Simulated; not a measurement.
# How long does B3LYP take for GeNH4F3?

GeNH4F3 has 9 atoms, and is taken here as neutral and with spin multiplicity 1. A geometry optimisation at the B3LYP/def2-SVP level (108 basis functions) finished in 33 s, on 2 threads of an AMD EPYC 7R32 (Zen 2). Every run below took under a minute.

Neighbour distances at the start include: Ge–F 1.71 to 1.72 Å, Ge–N 1.87 Å, Ge–H 1.51 Å, F–H 0.92 Å. No bond of normal length joins GeNH3F2 and HF, which come within 2.25 Å. Geometry optimisation, run with an electronic-structure code. Settings: def2-SVP (108 functions). BHLYP took 14 s on 2 threads of an AMD EPYC 9R45 (Zen 5). Result: energy −2433.07842 hartree, dipole 3.28 D.

Neighbour distances at the start include: Ge–F 1.73 to 1.74 Å, Ge–N 1.88 Å, Ge–H 1.52 Å, F–H 0.93 Å. No bond of normal length joins GeNH3F2 and HF, which come within 2.25 Å. Geometry optimisation, computed with an electronic-structure code. Settings: def2-SVP (108 functions). B3LYP took 33 s on 2 threads of an AMD EPYC 7R32 (Zen 2). Result: energy −2433.28793 hartree, dipole 3.27 D.

The B3LYP run was launched with `dft run input.yaml --threads 2 --pin off --max-ram 3072MiB --backend cpu --events-out ev --progress --plain --runs-dir out`.

Each time is the wall time of a single run on a host shared with other jobs, which makes it rough. The program was a development build of December 2026, and later builds may differ in speed. Unless noted, its times include a search for a lower state from other starts. The results hold for the settings shown, and need not be converged.
